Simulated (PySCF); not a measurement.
# C4H10Se2 at 2 levels of theory: results, times and hardware

C4H10Se2 (SMILES CC[Se]CC[SeH]) has 16 atoms, and is taken here as neutral and with spin multiplicity 1. A run at the PBE0/def2-SVP level (170 basis functions) took 13 s in PySCF, on 1 thread of an Arm Neoverse V2. Every run below took under a minute.

Neighbour distances: C–Se 1.98 Å, C–C 1.51 to 1.52 Å, Se–H 1.45 Å, C–H 1.09 Å. Single point, computed with PySCF 2.14.0 (with in-house routines). Settings: def2-SVP (170 functions); density fitting; continuum solvent, chloroform. PBE0 took 13 s on 1 thread of an Arm Neoverse V2. Result: energy −4960.08634 hartree, HOMO–LUMO gap 6.28 eV, dipole 2.18 D.

The geometry is the same as above. NMR calculation, computed with PySCF 2.14.0 (with in-house routines). Settings: pcSseg-1 (200 functions); density fitting; continuum solvent, chloroform. KT3 took 25 s on 1 thread of an Arm Neoverse V2. Result: mean C shielding 153.5 ppm, mean H shielding 29.33 ppm, HOMO–LUMO gap 4.12 eV.

Times are wall-clock times, each measured once on a host shared with other jobs, which makes it rough. Results belong to these settings; their convergence is not shown here.
